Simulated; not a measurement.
# How long does r²SCAN take for CHClGe2?

CHClGe2 has 5 atoms, and is taken here as neutral and with spin multiplicity 1. A run at the r²SCAN-D4/def2-SVP level (101 basis functions) took 1.3 s, on 2 threads of an Intel Xeon 6975P-C (Granite Rapids). Every run below took under ten seconds.

Neighbour distances: Ge–Ge 2.81 Å, Ge–C 1.87 to 1.88 Å, C–Cl 1.73 Å, Ge–H 1.85 Å. Single points, computed with an electronic-structure code. Each one ran with 2 threads of an Intel Xeon 6975P-C (Granite Rapids).
- r²SCAN-D4 (def2-SVP, 101 functions; no search from other starts): 1.3 s; energy −4652.10980 hartree, HOMO–LUMO gap 2.68 eV
- HF (STO-3G, 51 functions): 0.28 s; energy −4595.95546 hartree

No ratio is drawn from the two times, since the runs differ in settings.

The r²SCAN-D4/def2-SVP run was launched with `dft run input.yaml --threads 2 --pin off --max-ram 4350MiB --events-out events.jsonl --progress --plain --runs-dir runs`.

Each time is the wall time of a single run on a host shared with other jobs, which makes it rough. The program was a development build of December 2026, and later builds may differ in speed. Unless noted, its times include a search for a lower state from other starts. The results hold for the settings shown, and need not be converged.
